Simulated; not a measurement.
What PBE and CCSD(T) cost for BSnH5O

BSnH5O (SMILES O[BH][SnH3]) has 8 atoms, and is taken here as neutral and with spin multiplicity 1. A run at the CCSD(T)/def2-TZVPP level (182 basis functions) needed 81 s, on 2 threads of an Arm Neoverse V2.

Neighbour distances include: B–Sn 2.27 Å, B–O 1.35 Å, Sn–H 1.71 to 1.72 Å, O–H 0.96 Å. Single points, computed with an electronic-structure code. Settings: def2-TZVPP (182 functions); core potential. Hardware for each run: 2 threads of an Arm Neoverse V2.

Method     Energy (hartree)  Correlation energy (hartree)  HOMO–LUMO gap (eV)  Wall time  Notes
PBE-D4     −317.29597        –                             –                   2.0 s
r²SCAN-D4  −317.45173        –                             –                   3.9 s
B3LYP-D4   −317.52147        –                             –                   3.0 s
PBE0-D4    −317.31626        –                             6.30                2.6 s
ωB97M-V    −317.33040        –                             –                   9.5 s
CCSD(T)    −316.58797        −0.72782                      –                   81 s       6 frozen orbitals

At the same numerical settings on the same kind of machine, r²SCAN-D4 took about 1.9 times as long as PBE-D4, ωB97M-V about 4.6 times and CCSD(T) about 40 times.

The CCSD(T) run was launched with:
    dft run in.yaml --threads 2 --pin off --events-out ev --progress --plain --max-ram 4352MiB

Times are wall-clock times, each measured once on a host shared with other jobs, which makes it rough. The times of the program are those of a development build of December 2026. Unless noted, its times include a search for a lower state from other starts. Results belong to these settings; their convergence is not shown here.
